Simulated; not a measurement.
What PBE and CCSD(T) cost for C2H9AlBN

C2H9AlBN has 14 atoms, and is taken here as neutral and with spin multiplicity 1. A run at the CCSD(T)/def2-TZVPP level (292 basis functions) took 2.9 min, on 4 threads of an Arm Neoverse V2.

Neighbour distances include: Al–N 2.10 Å, Al–B 2.15 Å, C–N 1.50 Å, B–C 1.55 to 1.59 Å. Single points, computed with an electronic-structure code. Each run used 4 threads of an Arm Neoverse V2.

Method     Basis                       Energy (hartree)  Correlation energy (hartree)  HOMO–LUMO gap (eV)  Dipole (D)  Wall time  Notes
PBE-D4     def2-TZVPP (292 functions)  −403.34715        –                             2.77                4.49        2.6 s      also forces
r²SCAN-D4  def2-TZVPP (292 functions)  −403.58003        –                             3.27                4.57        4.9 s      also forces
PBE0-D4    def2-TZVPP (292 functions)  −403.39908        –                             4.83                –           2.9 s
ωB97M-V    def2-TZVPP (292 functions)  −403.59883        –                             8.86                4.55        12 s       also forces
ωB97X-V    def2-TZVPP (292 functions)  −403.62407        –                             9.29                –           8.0 s
B2PLYP     def2-TZVPP (292 functions)  −403.43561        –                             –                   –           5.5 s      9 frozen orbitals
MP2        def2-QZVPP (568 functions)  −402.88796        −0.79888                      –                   –           25 s       9 frozen orbitals
CCSD(T)    def2-TZVPP (292 functions)  −402.91363        −0.83908                      –                   –           2.9 min    9 frozen orbitals

At the same numerical settings on the same kind of machine, r²SCAN-D4/def2-TZVPP took about 1.9 times as long as PBE-D4/def2-TZVPP, and ωB97M-V/def2-TZVPP about 4.5 times. No ratio to PBE-D4/def2-TZVPP is drawn for the other higher levels, since the runs differ in settings.

The CCSD(T)/def2-TZVPP run was launched with:
    dft run in.yaml --threads 4 --pin off --events-out ev --progress --plain --max-ram 10444MiB

Each time is the wall time of a single run on a shared host, where other jobs can slow it. The program was a development build of December 2026, and later builds may differ in speed. Unless noted, its times include a search for a lower state from other starts. Results belong to these settings; their convergence is not shown here.
